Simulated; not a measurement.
# The cost of calculations on CH7ClOSi3

CH7ClOSi3 (SMILES O=C[SiH2][SiH2][SiH2]Cl) has 13 atoms, and is taken here as neutral and with spin multiplicity 1. A run at the CCSD(T)/def2-SVP level (135 basis functions) took 50 s, on 2 threads of an AMD EPYC (Zen 3).

Neighbour distances include: Si–Cl 2.10 Å, Si–Si 2.34 to 2.35 Å, Si–C 1.94 Å, C–O 1.22 Å. Single points, computed with an electronic-structure code. Hardware for each run: 2 threads of an AMD EPYC (Zen 3).

| Method | Basis | Energy (hartree) | Correlation energy (hartree) | Wall time | Notes |
| --- | --- | --- | --- | --- | --- |
| MP2 | def2-TZVPP (328 functions) | −1444.16304 | −0.94237 | 36 s | 22 frozen orbitals |
| CCSD(T) | def2-SVP (135 functions) | −1443.45530 | −0.83795 | 50 s | 22 frozen orbitals |

No ratio is drawn from the two times, since the runs differ in settings.

Another geometry was used too. Neighbour distances include: Si–Cl 2.04 Å, Si–Si 2.32 Å, Si–C 1.92 Å, C–O 1.21 Å. Single point, computed with an electronic-structure code. Settings: def2-SVP (135 functions); no search from other starts. r²SCAN-D4 took 7.2 s on 2 threads of an AMD EPYC (Zen 3). Result: energy −1445.55834 hartree, HOMO–LUMO gap 3.41 eV.

The CCSD(T)/def2-SVP run was launched with `dft run input.yaml --threads 2 --pin off --max-ram 5220MiB --events-out events.jsonl --progress --plain --runs-dir runs`.

Times are wall-clock times, each measured once on a host shared with other jobs, which makes it rough. The times of the program are those of a development build of December 2026. Unless noted, its times include a search for a lower state from other starts. The results hold for the settings shown, and need not be converged.
